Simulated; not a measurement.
Timings for CuF: PBE, CCSD(T) and more

CuF has 2 atoms, and is taken here with a charge of −1 and with spin multiplicity 2. A run at the CCSD(T)/def2-TZVPP level (95 basis functions) finished in 82 s, on 1 thread of an Arm Neoverse N1. Every run below took under five minutes.

Neighbour distances: Cu–F 1.81 Å. Single points, run with an electronic-structure code. Settings: def2-TZVPP (95 functions); unrestricted. Hardware for each run: 1 thread of an Arm Neoverse N1.

Method   Energy (hartree)  Correlation energy (hartree)  Wall time  Notes
PBE      −1740.11613       –                             14 s
SVWN5    −1737.07202       –                             6.3 s
r²SCAN   −1740.39554       –                             22 s
HF       −1738.44704       –                             20 s
B3LYP    −1740.50207       –                             5.4 s
PBE0-D4  −1740.10412       –                             5.7 s
ωB97M-V  −1740.32775       –                             58 s
B2PLYP   −1740.22265       –                             12 s       6 frozen orbitals
MP2      −1739.45249       −1.00544                      37 s       6 frozen orbitals
RPA@PBE  −1739.79789       −1.43337                      26 s       6 frozen orbitals
CCSD(T)  −1739.40233       −0.95529                      82 s       6 frozen orbitals

No ratio to PBE is drawn for the higher levels, because of different settings or searches for a lower state. MP2 gives 105 % of the correlation energy of CCSD(T). The T1 diagnostic reaches 0.098, so coupled cluster is less dependable here than usual.

The CCSD(T) run was launched with:
    dft run molecule.yaml --threads 1 --pin off --max-ram 3480MiB --events-out events.jsonl --progress --plain --runs-dir runs

Each time is the wall time of a single run on a shared host, where other jobs can slow it. The program was a development build of December 2026, and later builds may differ in speed. Unless noted, its times include a search for a lower state from other starts. Results belong to these settings; their convergence is not shown here.
